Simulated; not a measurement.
# LaF3: results and run times by method

The system is a periodic cell of composition LaF3. A run at the PBE0 level (24 atoms, 6×6×2 k mesh) needed 4.8 min, on 6 threads of an Intel Xeon 6975P-C (Granite Rapids). Every run below took under five minutes.

Starting cell: 24 atoms, space group P6_3cm, edges of 7.165, 7.165 and 7.331 Å, angles of 90°, 90° and 120°, 13.58 Å³ per atom. Relaxations of cell and atoms, run with an electronic-structure code. Further output: fields on a grid. Settings: a 6×6×4 k mesh; no spin polarisation.

| Method | Basis | Relaxed volume (Å³/atom) | Gap (eV) | Wall time | Hardware |
| --- | --- | --- | --- | --- | --- |
| PBE | PAW (an earlier set), 420 eV | 14.05 | 6.09 | 77 s | 8 threads, Intel Xeon 6975P-C (Granite Rapids) |
| PBEsol | PAW (an earlier set), 420 eV | 13.39 | 6.32 | 61 s | 8 threads, Intel Xeon 6975P-C (Granite Rapids) |
| r²SCAN | PAW (an earlier set), 500 eV | 13.67 | 7.05 | 4.8 min | 8 threads, AMD EPYC 7R43 (Zen 3) |

No ratio to PBE is drawn for r²SCAN, since the runs differ in hardware and settings.

Another cell: 24 atoms, space group P6_3cm, edges of 7.181, 7.181 and 7.349 Å, angles of 90°, 90° and 120°, 13.67 Å³ per atom. Single point with forces, stress, DOS, Bader charges, populations and fields on a grid, computed with an electronic-structure code. Settings: plane waves to 420 eV with PAW (an earlier set); a 6×6×2 k mesh; no spin polarisation. PBE0 took 4.8 min on 6 threads of an Intel Xeon 6975P-C (Granite Rapids). Result: gap 10.60 eV, pressure 0.2 GPa, largest force 0.079 eV/Å.

The PBE0 run was launched with `dft run input.yaml --threads 6 --pin off --max-ram 14336MiB --backend cpu --events-out ev --progress --plain --runs-dir out`.

Times are wall-clock times, each measured once on a host shared with other jobs, which makes it rough. The times of the program are those of a development build of December 2026. Gaps are read on the k mesh, which can miss the band edges. The results hold for the settings shown, and need not be converged.
